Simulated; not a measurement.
# CH5BS at 11 levels of theory: results, times and hardware

CH5BS (SMILES BCS) has 8 atoms, and is taken here as neutral and with spin multiplicity 1. A run at the CCSD(T)/def2-TZVPP level (174 basis functions) finished in 23 s, on 2 threads of an Arm Neoverse V1.

Neighbour distances include: C–S 1.81 Å, B–C 1.55 Å, S–H 1.34 Å, C–H 1.10 Å. Single points, computed with an electronic-structure code. Each run used 2 threads of an Arm Neoverse V1.

| Method | Basis | Energy (hartree) | Correlation energy (hartree) | HOMO–LUMO gap (eV) | Dipole (D) | Wall time | Notes |
| --- | --- | --- | --- | --- | --- | --- | --- |
| LDA | def2-TZVPP (174 functions) | −462.09231 | – | 2.67 | – | 0.95 s |  |
| revPBE-D4 | def2-TZVPP (174 functions) | −464.08149 | – | 2.93 | – | 1.6 s |  |
| B97M-V | def2-TZVPP (174 functions) | −464.06886 | – | 3.51 | – | 8.0 s |  |
| r²SCAN-D4 | def2-TZVPP (174 functions) | −464.08559 | – | 3.52 | 1.33 | 4.0 s | also forces |
| HSE06-D4 | def2-TZVPP (174 functions) | −463.92158 | – | 4.34 | – | 2.4 s |  |
| LC-ωPBE | def2-TZVPP (174 functions) | −464.00033 | – | 10.25 | – | 2.0 s |  |
| PBE0-D4 | def2-TZVPP (174 functions) | −463.93412 | – | 5.13 | – | 2.2 s |  |
| PBE-QIDH | def2-TZVPP (174 functions) | −463.83537 | – | – | – | 3.4 s | 7 frozen orbitals |
| MP2 | def2-QZVPP (334 functions) | −463.50819 | −0.48916 | – | – | 12 s | 7 frozen orbitals |
| RPA@PBE | def2-TZVPP (174 functions) | −463.78366 | −0.81104 | – | – | 3.3 s | 7 frozen orbitals |
| CCSD(T) | def2-TZVPP (174 functions) | −463.52490 | −0.52062 | – | – | 23 s | 7 frozen orbitals |

With matching settings and hardware, PBE-QIDH/def2-TZVPP took about 2.2 times as long as revPBE-D4/def2-TZVPP, RPA@PBE/def2-TZVPP about 2.1 times and CCSD(T)/def2-TZVPP about 15 times. No ratio to revPBE-D4/def2-TZVPP is drawn for r²SCAN-D4/def2-TZVPP or MP2/def2-QZVPP, since the runs differ in settings.

The CCSD(T)/def2-TZVPP run was launched with `dft run in.yaml --threads 2 --pin off --events-out ev --progress --plain --max-ram 4352MiB`.

Times are wall-clock times, each measured once on a shared host, where other jobs can slow it. The times of the program are those of a development build of December 2026. Unless noted, its times include a search for a lower state from other starts. Results belong to these settings; their convergence is not shown here.
